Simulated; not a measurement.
# C5H6FNO at 3 levels of theory: results, times and hardware

C5H6FNO (SMILES COc1cc[nH]c1F) has 14 atoms, and is taken here as neutral and with spin multiplicity 1. A run at the CCSD(T)/def2-SVP level (142 basis functions) needed 2.3 min, on 2 threads of an Intel Xeon at 2.5 GHz (Skylake/Cascade Lake). Every run below took under five minutes.

Neighbour distances include: C–F 1.32 Å, C–O 1.35 to 1.40 Å, C–N 1.36 to 1.37 Å, C–C 1.38 to 1.43 Å. Single points, computed with an electronic-structure code. Hardware for each run: 2 threads of an Intel Xeon at 2.5 GHz (Skylake/Cascade Lake).

| Method | Basis | Energy (hartree) | Correlation energy (hartree) | Wall time | Notes |
| --- | --- | --- | --- | --- | --- |
| MP2 | def2-TZVPP (332 functions) | −423.18175 | −1.48619 | 54 s | 8 frozen orbitals |
| CCSD(T) | def2-SVP (142 functions) | −422.47929 | −1.27352 | 2.3 min | 8 frozen orbitals |

No ratio is drawn from the two times, since the runs differ in settings.

Another geometry was used too. Neighbour distances include: C–F 1.34 Å, C–O 1.36 to 1.41 Å, C–N 1.36 Å, C–C 1.37 to 1.42 Å. Single point, computed with an electronic-structure code. Settings: def2-SVP (142 functions); no search from other starts. r²SCAN-D4 took 8.4 s on 2 threads of an Intel Xeon at 2.5 GHz (Skylake/Cascade Lake). Result: energy −423.37743 hartree, HOMO–LUMO gap 5.02 eV.

The CCSD(T)/def2-SVP run was launched with `dft run input.yaml --threads 2 --pin off --max-ram 5220MiB --events-out events.jsonl --progress --plain --runs-dir runs`.

Each time is the wall time of a single run on a host shared with other jobs, which makes it rough. The times of the program are those of a development build of December 2026. Unless noted, its times include a search for a lower state from other starts. The results hold for the settings shown, and need not be converged.
